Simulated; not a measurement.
C2H6BrIn: results and run times by method

C2H6BrIn has 10 atoms, and is taken here as neutral and with spin multiplicity 3, which need not be its ground state. A run at the PBE0-D4/def2-TZVP level (196 basis functions) finished in 9.5 s, on 4 threads of an Arm Neoverse V2. Every run below took under a minute.

Neighbour distances: In–Br 2.53 Å, In–C 2.16 Å, C–H 1.10 Å. Single points, computed with an electronic-structure code. Settings: unrestricted; no search from other starts; core potential. Hardware for each run: 4 threads of an Arm Neoverse V2.

Method     Basis                      Energy (hartree)  Dipole (D)  Wall time  Notes
PBE-D4     def2-TZVP (196 functions)  −2843.54534       –           3.6 s      started from an earlier run
r²SCAN-D4  def2-TZVP (196 functions)  −2844.04634       –           11 s       started from an earlier run
HF         def2-SVP (116 functions)   −2840.34916       6.21        6.0 s      also forces
PBE0-D4    def2-TZVP (196 functions)  −2843.63755       –           9.5 s

No ratio to PBE-D4/def2-TZVP is drawn for r²SCAN-D4/def2-TZVP or PBE0-D4/def2-TZVP, because of different settings or a start from an earlier run.

The PBE0-D4/def2-TZVP run was launched with:
    dft run in.yaml --threads 4 --pin off --events-out ev --progress --plain --max-ram 3916MiB

Times are wall-clock times, each measured once on a shared host, where other jobs can slow it. The times of the program are those of a development build of December 2026. The results hold for the settings shown, and need not be converged.
